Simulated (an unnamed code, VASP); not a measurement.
# How long does r²SCAN take for Tl3BiO3?

The system is a crystal of composition Tl3BiO3. A relaxation of cell and atoms at the r²SCAN+rVV10 level (7 atoms, 8×8×4 k mesh) took 5.1 min in the unnamed code, on 4 threads of an Arm Neoverse V2.

Starting cell: 7 atoms, space group Cm, edges of 7.526, 7.526 and 6.224 Å, angles of 98.6°, 98.6° and 26.2°, 21.94 Å³ per atom. Relaxation of cell and atoms, computed with the unnamed code. Further output: fields on a grid. Settings: plane waves to 500 eV with PAW; an 8×8×4 k mesh; no spin polarisation. r²SCAN+rVV10 took 5.1 min on 4 threads of an Arm Neoverse V2. Result: relaxed volume 22.07 Å³/atom, gap 1.15 eV.

The cell is the same as at the start above. Single point with forces and stress, run with VASP 6.6.1. Settings: plane waves to 600 eV with PAW (Bi_d, O, Tl_d); a 6×6×4 k mesh; no spin polarisation; PBEsol with 1 MPI rank on an Intel Xeon (Emerald Rapids). Result: gap 0.90 eV, pressure 0.1 GPa, largest force 0.088 eV/Å.

The r²SCAN+rVV10 run was launched with `dft run input.yaml --threads 4 --pin off --max-ram 4608MiB --backend cpu --events-out ev --progress --plain --runs-dir out`.

Each time is the wall time of a single run on a host shared with other jobs, which makes it rough. The unnamed code was a development build of December 2026, and later builds may differ in speed. Gaps are read on the k mesh, which can miss the band edges. Results belong to these settings; their convergence is not shown here.
